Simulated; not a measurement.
# In16Sb15As at 2 levels of theory: results, times and hardware

The system is a periodic cell of composition In16Sb15As. A run at the r²SCAN level (32 atoms, 4×4×4 k mesh) took 2.1 min, on 8 threads of an Arm Neoverse V1. Every run below took under five minutes.

Cell: 32 atoms, space group I-43m, edges of 11.244 Å, angles of 109.5°, 34.20 Å³ per atom. Single points with forces, stress and bands on a path, computed with an electronic-structure code. Settings: a 4×4×4 k mesh; no spin polarisation. Each run used 8 threads of an Arm Neoverse V1.

| Method | Basis | Gap (eV) | Pressure (GPa) | Largest force (eV/Å) | Wall time |
| --- | --- | --- | --- | --- | --- |
| PBEsol | PAW, 420 eV | none | 0.0 | 0.001 | 78 s |
| r²SCAN | PAW, 500 eV | none | 0.8 | 0.009 | 2.1 min |

No cost ratio is given, since the runs differ in settings.

The r²SCAN run was launched with `dft run input.yaml --threads 8 --pin off --max-ram 22528MiB --backend cpu --events-out ev --progress --plain --runs-dir out`.

Times are wall-clock times, each measured once on a shared host, where other jobs can slow it. The times of the program are those of a development build of December 2026. Results belong to these settings; their convergence is not shown here.
